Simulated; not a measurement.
# What r²SCAN and CCSD(T) cost for CH9GeN3O

CH9GeN3O (SMILES C[NH][Ge]([NH2])([NH2])[OH]) has 15 atoms, and is taken here as neutral and with spin multiplicity 1. A run at the CCSD(T)/def2-SVP level (147 basis functions) took 70 s, on 2 threads of an Arm Neoverse V2. Every run below took under five minutes.

Neighbour distances include: Ge–O 1.78 Å, Ge–N 1.81 to 1.83 Å, C–N 1.44 Å, O–H 0.96 Å. Single points, computed with an electronic-structure code. Hardware for each run: 2 threads of an Arm Neoverse V2.

| Method | Basis | Energy (hartree) | Correlation energy (hartree) | HOMO–LUMO gap (eV) | Dipole (D) | Wall time | Notes |
| --- | --- | --- | --- | --- | --- | --- | --- |
| PBE0 | def2-SVPD (213 functions) | −2359.05688 | – | 6.68 | 1.83 | 11 s | also forces |
| MP2 | def2-TZVPP (329 functions) | −2358.20904 | −1.31874 | – | – | 15 s | 14 frozen orbitals |
| CCSD(T) | def2-SVP (147 functions) | −2357.42240 | −1.14613 | – | – | 70 s | 14 frozen orbitals |

No ratio to PBE0/def2-SVPD is drawn for MP2/def2-TZVPP or CCSD(T)/def2-SVP, since the runs differ in settings.

Another geometry was used too. Neighbour distances include: Ge–O 1.75 Å, Ge–N 1.81 to 1.83 Å, C–N 1.45 Å, O–H 0.95 Å. Single point, computed with an electronic-structure code. Settings: def2-SVP (147 functions); no search from other starts. r²SCAN-D4 took 3.6 s on 2 threads of an Arm Neoverse V2. Result: energy −2359.43555 hartree, HOMO–LUMO gap 5.96 eV.

The CCSD(T)/def2-SVP run was launched with `dft run input.yaml --threads 2 --pin off --max-ram 6090MiB --events-out events.jsonl --progress --plain --runs-dir runs`.

Each time is the wall time of a single run on a shared host, where other jobs can slow it. The times of the program are those of a development build of December 2026. Unless noted, its times include a search for a lower state from other starts. The results hold for the settings shown, and need not be converged.
